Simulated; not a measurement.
# How long does CCSD(T) take for CH5KSSn?

CH5KSSn has 9 atoms, and is taken here as neutral and with spin multiplicity 1. A run at the CCSD(T)/def2-SVP level (107 basis functions) needed 24 s, on 2 threads of an Intel Xeon at 2.5 GHz (Skylake/Cascade Lake). Every run below took under a minute.

Neighbour distances include: K–Sn 3.45 Å, Sn–S 2.68 Å, Sn–C 2.33 Å, K–S 3.00 Å. Single points, run with an electronic-structure code. Settings: core potential. Each one ran with 2 threads of an Intel Xeon at 2.5 GHz (Skylake/Cascade Lake).

| Method | Basis | Energy (hartree) | Correlation energy (hartree) | HOMO–LUMO gap (eV) | Dipole (D) | Wall time | Notes |
| --- | --- | --- | --- | --- | --- | --- | --- |
| PBE0 | def2-TZVPD (220 functions) | −1253.25828 | – | 3.68 | 9.54 | 22 s | also forces |
| MP2 | def2-TZVPP (226 functions) | −1251.75532 | −0.86623 | – | – | 17 s | 15 frozen orbitals |
| CCSD(T) | def2-SVP (107 functions) | −1251.13867 | −0.51348 | – | – | 24 s | 15 frozen orbitals |

No ratio to PBE0/def2-TZVPD is drawn for MP2/def2-TZVPP or CCSD(T)/def2-SVP, since the runs differ in settings.

The CCSD(T)/def2-SVP run was launched with `dft run input.yaml --threads 2 --pin off --max-ram 4350MiB --events-out events.jsonl --progress --plain --runs-dir runs`.

Times are wall-clock times, each measured once on a shared host, where other jobs can slow it. The program was a development build of December 2026, and later builds may differ in speed. Unless noted, its times include a search for a lower state from other starts. Results belong to these settings; their convergence is not shown here.
